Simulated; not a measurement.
# The cost of calculations on CuSi15C15

The system is a supercell of composition CuSi15C15 with a charge of +2 per cell. A run at the HSE06 level (31 atoms, 1×1×1 shifted k mesh) needed 43 s, on 8 threads of an Arm Neoverse V2, building on an earlier run. Every run below took under a minute.

Cell: 31 atoms, edges of 6.188, 6.188 and 10.129 Å, angles of 90°, 90° and 120°, 10.83 Å³ per atom. Single points with forces, computed with an electronic-structure code. Settings: a 1×1×1 shifted k mesh; spin-polarised; total moment held. Each one ran with 8 threads of an Arm Neoverse V2.
- PBE (plane waves to 550 eV with PAW (an earlier set)): 5.0 s; gap 0.36 eV, largest force 0.035 eV/Å, net moment 1.00 μB
- r²SCAN (plane waves to 500 eV with PAW (an earlier set)): 7.3 s; gap 0.61 eV, largest force 0.254 eV/Å, net moment 1.00 μB
- HSE06 (plane waves to 420 eV with PAW (an earlier set); started from an earlier run; also populations, field gradients and analysis of states): 43 s; largest force 0.457 eV/Å

No ratio to PBE is drawn for r²SCAN or HSE06, since the runs differ in settings. At one k point in this cell, the results of HSE06 may be off.

The HSE06 run was launched with `dft run input.yaml --threads 8 --pin off --max-ram 18841MiB --backend cpu --events-out ev --progress --plain --runs-dir out`.

Each time is the wall time of a single run on a shared host, where other jobs can slow it. The program was a development build of December 2026, and later builds may differ in speed. With spin, its times can include a search for a lower state. Gaps lie between the cell's highest filled and lowest empty level on the k mesh. The 1×1×1 mesh is coarse, and a denser one would cost more. The results hold for the settings shown, and need not be converged.
